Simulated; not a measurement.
# What PBE and HSE06 cost for Hf31GeO63

The system is a supercell of composition Hf31GeO63 with a charge of +2 per cell. A run at the HSE06 level (95 atoms, 1×1×1 k mesh) needed 57 s, on one NVIDIA H100 GPU and 4 threads of an AMD EPYC 7R13 (Zen 3). Every run below took under a minute.

Cell: 95 atoms, edges of 10.589, 11.438 and 10.203 Å, angles of 90°, 90° and 62.4°, 11.53 Å³ per atom. Single points with forces, run with an electronic-structure code. Settings: no spin polarisation. Hardware for each run: one NVIDIA H100 GPU and 4 threads of an AMD EPYC 7R13 (Zen 3).

| Method | Basis | k mesh | Gap (eV) | Largest force (eV/Å) | Wall time |
| --- | --- | --- | --- | --- | --- |
| PBE | PAW (an earlier set), 420 eV | 1×1×1 shifted | 4.00 | 0.039 | 12 s |
| r²SCAN | PAW (an earlier set), 500 eV | 1×1×1 | 4.27 | 0.410 | 17 s |
| HSE06 | PAW (an earlier set), 420 eV | 1×1×1 | 5.35 | 0.525 | 57 s |

No ratio to PBE is drawn for r²SCAN or HSE06, since the runs differ in settings.

Each time is the wall time of a single run on a shared host, where other jobs can slow it. Other jobs may have used the GPU too. The times of the program are those of a development build of December 2026. Gaps lie between the cell's highest filled and lowest empty level on the k mesh. Results belong to these settings; their convergence is not shown here.
